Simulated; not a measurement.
# Ti3GaC2: results and run times by method

The system is a crystal of composition Ti3GaC2. A run at the r²SCAN level (12 atoms, 15×15×2 k mesh) needed 13 s, on 4 threads of an Intel Xeon Platinum 8488C (Sapphire Rapids).

Cell: 12 atoms, space group P6_3/mmc, edges of 3.056, 3.056 and 18.129 Å, angles of 90°, 90° and 120°, 12.22 Å³ per atom. Single points with forces, stress and bands on a path, run with an electronic-structure code. Settings: a 15×15×2 k mesh; no spin polarisation. Each one ran with 4 threads of an Intel Xeon Platinum 8488C (Sapphire Rapids).
- PBEsol (plane waves to 420 eV with PAW): 6.1 s; no gap, pressure 0.0 GPa, largest force 0.000 eV/Å
- r²SCAN (plane waves to 500 eV with PAW; also fields on a grid): 13 s; no gap, pressure 4.4 GPa, largest force 0.214 eV/Å

No cost ratio is given, since the runs differ in settings.

The r²SCAN run was launched with `dft run input.yaml --threads 4 --pin off --max-ram 10240MiB --backend cpu --events-out ev --progress --plain --runs-dir out`.

Times are wall-clock times, each measured once on a shared host, where other jobs can slow it. The program was a development build of December 2026, and later builds may differ in speed. Results belong to these settings; their convergence is not shown here.
